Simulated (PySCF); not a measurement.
# C6H6NO: results and run times by method

C6H6NO (SMILES CC(=O)c1ccc[n-]1) has 14 atoms, and is taken here with a charge of −1 and with spin multiplicity 1. An NMR calculation at the PBE0/pcSseg-1 level (166 basis functions) needed 20 s in PySCF, on 1 thread of an Intel Xeon 6975P-C (Granite Rapids).

Neighbour distances: C–O 1.24 Å, C–N 1.32 to 1.37 Å, C–C 1.38 to 1.53 Å, C–H 1.08 to 1.09 Å. NMR calculations with field gradients, run with PySCF 2.14.0 (with in-house routines). Settings: density fitting.
- KT2 (6-31G-J, 120 functions; also a triplet excitation): 28 s on 1 thread of an Arm Neoverse V1; mean C shielding 82.7 ppm, mean H shielding 28.95 ppm, HOMO–LUMO gap 3.52 eV
- PBE0 (pcSseg-1, 166 functions; also fields on a grid): 20 s on 1 thread of an Intel Xeon 6975P-C (Granite Rapids); mean C shielding 65.9 ppm, mean H shielding 27.33 ppm, HOMO–LUMO gap 5.23 eV
- mPW1PW91 (ANO-RCC-VDZP, 142 functions): 39 s on 1 thread of an Arm Neoverse V1; mean C shielding 72.6 ppm, mean H shielding 27.36 ppm, HOMO–LUMO gap 5.11 eV

No ratio to KT2/6-31G-J is drawn for PBE0/pcSseg-1 or mPW1PW91/ANO-RCC-VDZP, since the runs differ in hardware or settings.

Times are wall-clock times, each measured once on a shared host, where other jobs can slow it. The results hold for the settings shown, and need not be converged.
